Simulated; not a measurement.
# What PBE and CCSD(T) cost for C2H9BSi2

C2H9BSi2 has 14 atoms, and is taken here as neutral and with spin multiplicity 1. A run at the CCSD(T)/def2-TZVPP level (303 basis functions) took 16 min, on 4 threads of an Arm Neoverse V1.

Neighbour distances include: Si–Si 2.71 Å, Si–C 1.90 Å, B–Si 2.04 Å, B–C 1.54 Å. Single points, computed with an electronic-structure code. Hardware for each run: 4 threads of an Arm Neoverse V1.

| Method | Basis | Energy (hartree) | Correlation energy (hartree) | HOMO–LUMO gap (eV) | Dipole (D) | Wall time | Notes |
| --- | --- | --- | --- | --- | --- | --- | --- |
| PBE-D4 | def2-TZVPP (303 functions) | −685.02884 | – | 2.39 | 1.02 | 5.0 s | also forces |
| r²SCAN-D4 | def2-TZVPP (303 functions) | −685.36179 | – | 2.82 | 1.02 | 9.0 s | also forces |
| B3LYP-D4 | def2-TZVPP (303 functions) | −685.55352 | – | 4.06 | 1.05 | 11 s | also forces |
| PBE0-D4 | def2-TZVPP (303 functions) | −685.11111 | – | 4.37 | – | 6.5 s |  |
| ωB97X-V | def2-TZVPP (303 functions) | −685.36420 | – | 8.78 | – | 14 s |  |
| B2PLYP | def2-TZVPP (303 functions) | −685.12654 | – | – | – | 11 s | 13 frozen orbitals |
| MP2 | def2-QZVPP (581 functions) | −684.30115 | −0.73532 | – | – | 57 s | 13 frozen orbitals |
| CCSD(T) | def2-TZVPP (303 functions) | −684.33373 | −0.79022 | – | – | 16 min | 13 frozen orbitals |

At the same numerical settings on the same kind of machine, r²SCAN-D4/def2-TZVPP took about 1.8 times as long as PBE-D4/def2-TZVPP, and B3LYP-D4/def2-TZVPP about 2.2 times. No ratio to PBE-D4/def2-TZVPP is drawn for the other higher levels, since the runs differ in settings.

The CCSD(T)/def2-TZVPP run was launched with `dft run in.yaml --threads 4 --pin off --events-out ev --progress --plain --max-ram 10444MiB`.

Times are wall-clock times, each measured once on a host shared with other jobs, which makes it rough. The times of the program are those of a development build of December 2026. Unless noted, its times include a search for a lower state from other starts. Results belong to these settings; their convergence is not shown here.
